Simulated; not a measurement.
# C4H14HfO5 at 10 levels of theory: results, times and hardware

C4H14HfO5 has 24 atoms, and is taken here as neutral and with spin multiplicity 1. A run at the CCSD(T)/def2-TZVP level (394 basis functions) needed 31 s, on one NVIDIA H100 GPU and 4 threads of an AMD EPYC 7R13 (Zen 3). Every run below took under a minute.

Neighbour distances include: Hf–O 1.93 to 2.19 Å, C–O 1.38 to 1.40 Å, Hf–H 2.32 Å, O–H 0.96 to 1.17 Å. The geometry comes from a search for a transition state. Single points, run with an electronic-structure code. Settings: core potential. Each run used one NVIDIA H100 GPU and 4 threads of an AMD EPYC 7R13 (Zen 3).

| Method | Basis | Energy (hartree) | Dipole (D) | Wall time | Notes |
| --- | --- | --- | --- | --- | --- |
| LDA | def2-TZVPP | −581.14344 | 0.97 | 2.1 s | also forces |
| PBE-D4 | def2-TZVPP | −584.86335 | 0.99 | 2.5 s | also forces |
| B97M-V | def2-TZVPP | −585.34041 | 1.10 | 3.7 s | also forces |
| r²SCAN-D4 | def2-TZVPP | −585.19632 | 1.04 | 3.0 s | also forces |
| B3LYP-D4 | def2-TZVPP | −585.51156 | 1.08 | 2.5 s | also forces |
| PBE0-D4 | def2-TZVPP | −584.84730 | 1.09 | 2.3 s | also forces |
| ωB97M-V | def2-TZVPP | −585.16076 | 1.14 | 4.2 s | also forces |
| B2PLYP | def2-TZVPP | −584.95671 | – | 3.3 s |  |
| MP2 | def2-TZVPP | −584.11922 | – | 2.0 s |  |
| CCSD(T) | def2-TZVP (394 functions) | −584.17074 | – | 31 s |  |

No ratio to PBE-D4/def2-TZVPP is drawn for the higher levels, because of different settings or a GPU on a shared host.

Times are wall-clock times, each measured once on a shared host, where other jobs can slow it. Other jobs may have used the GPU too. The times of the program are those of a development build of December 2026. Unless noted, its times include a search for a lower state from other starts. Results belong to these settings; their convergence is not shown here.
